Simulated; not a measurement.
# CuI2: results and run times by method

CuI2 has 3 atoms, and is taken here with a charge of −1 and with spin multiplicity 3, which need not be its ground state. A run at the RPA@PBE/def2-TZVPD level (166 basis functions) needed 6.0 s, on 4 threads of an Arm Neoverse V2, building on an earlier run.

Neighbour distances: Cu–I 2.58 Å. Single points, computed with an electronic-structure code. Settings: def2-TZVPD (166 functions); unrestricted; no search from other starts; core potential; started from an earlier run. Each one ran with 4 threads of an Arm Neoverse V2.

| Method | Energy (hartree) | Correlation energy (hartree) | Wall time | Notes |
| --- | --- | --- | --- | --- |
| LDA | −2232.47796 | – | 1.4 s |  |
| PBE-D4 | −2235.80497 | – | 2.8 s |  |
| B97M-V | −2235.68877 | – | 10 s |  |
| r²SCAN-D4 | −2236.29063 | – | 6.5 s |  |
| HF | −2232.41323 | – | 4.1 s |  |
| B3LYP-D4 | −2236.30859 | – | 5.5 s |  |
| CAM-B3LYP-D4 | −2236.16893 | – | 12 s |  |
| PBE0-D4 | −2235.84451 | – | 6.0 s |  |
| RPA@PBE | −2234.06486 | −1.78920 | 6.0 s | 17 frozen orbitals |

No ratio to PBE-D4 is drawn for the higher levels, because of a start from an earlier run. The highest filled level lies above zero in at least one run, where the extra charge is then held only by the finite basis.

The RPA@PBE run was launched with `dft run in.yaml --threads 4 --pin off --events-out ev --progress --plain --max-ram 3916MiB`.

Times are wall-clock times, each measured once on a shared host, where other jobs can slow it. The times of the program are those of a development build of December 2026. Results belong to these settings; their convergence is not shown here.
